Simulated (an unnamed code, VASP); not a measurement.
# Timings for Hf2Se3S3: r²SCAN

The system is a crystal of composition Hf2Se3S3. A relaxation of cell and atoms at the r²SCAN+rVV10 level (8 atoms, 6×6×2 k mesh) took 2.9 min in the unnamed code, on 4 threads of an Arm Neoverse N1.

Starting cell: 8 atoms, space group Pmmm, edges of 3.480, 3.733 and 12.515 Å, angles of 90°, 20.33 Å³ per atom. Relaxation of cell and atoms, computed with the unnamed code. Settings: plane waves to 500 eV with PAW; a 6×6×2 k mesh; no spin polarisation. r²SCAN+rVV10 took 2.9 min on 4 threads of an Arm Neoverse N1. Result: relaxed volume 20.70 Å³/atom, no gap.

The cell is the same as at the start above. Single point with forces and stress, run with VASP 6.6.1. Settings: plane waves to 500 eV with PAW (Hf_pv, S, Se); a 6×6×2 k mesh; no spin polarisation; PBEsol. Result: no gap, pressure −0.3 GPa, largest force 0.034 eV/Å.

The r²SCAN+rVV10 run was launched with `dft run input.yaml --threads 4 --pin off --max-ram 4608MiB --backend cpu --events-out ev --progress --plain --runs-dir out`.

Each time is the wall time of a single run on a shared host, where other jobs can slow it. The times of the unnamed code are those of a development build of December 2026. Results belong to these settings; their convergence is not shown here.
